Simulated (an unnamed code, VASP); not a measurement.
Timings for LaAs: PBE, HSE06 and more

The system is a crystal of composition LaAs. A relaxation of cell and atoms at the HSE06 level (2 atoms, 4×4×4 k mesh) needed 17 min in VASP, with 1 MPI rank on an AMD EPYC (Zen 5).

Starting cell: 2 atoms, space group Pm-3m, edges of 3.744 Å, angles of 90°, 26.24 Å³ per atom. Relaxations of cell and atoms, run with VASP 6.6.1. Settings: no spin polarisation.

Method  Basis                 k mesh  Relaxed volume (Å³/atom)  Gap (eV)  Wall time  Hardware
PBEsol  PAW (As, La), 500 eV  6×6×6   25.06                     none      33 s       1 MPI rank, Intel Xeon
r²SCAN  PAW (As, La), 550 eV  6×6×6   26.20                     none      2.0 min    1 MPI rank, Intel Xeon
HSE06   PAW (As, La), 500 eV  4×4×4   25.76                     none      17 min     1 MPI rank, AMD EPYC (Zen 5)

No ratio to PBEsol is drawn for r²SCAN or HSE06, since the runs differ in hardware or settings. The times of r²SCAN and HSE06 include a first relaxation with PBE, which took 11 s and 24 s.

The cell is the same as at the start above. Single points with forces and stress, run with the unnamed code. Settings: no spin polarisation.

Method  Basis        k mesh  Gap (eV)  Pressure (GPa)
PBE     PAW, 420 eV  6×6×6   none      0.0
r²SCAN  PAW, 500 eV  6×6×6   none      0.0
HSE06   PAW, 420 eV  4×4×4   none      −1.1

No ratio to PBE is drawn for r²SCAN or HSE06, since the runs differ in hardware or settings.

Each step of the HSE06 (VASP) run was launched with:
    mpirun -np 1 vasp_std > vasp.out

Times are wall-clock times, each measured once on a host shared with other jobs, which makes it rough. The unnamed code was a development build of December 2026. The results hold for the settings shown, and need not be converged.
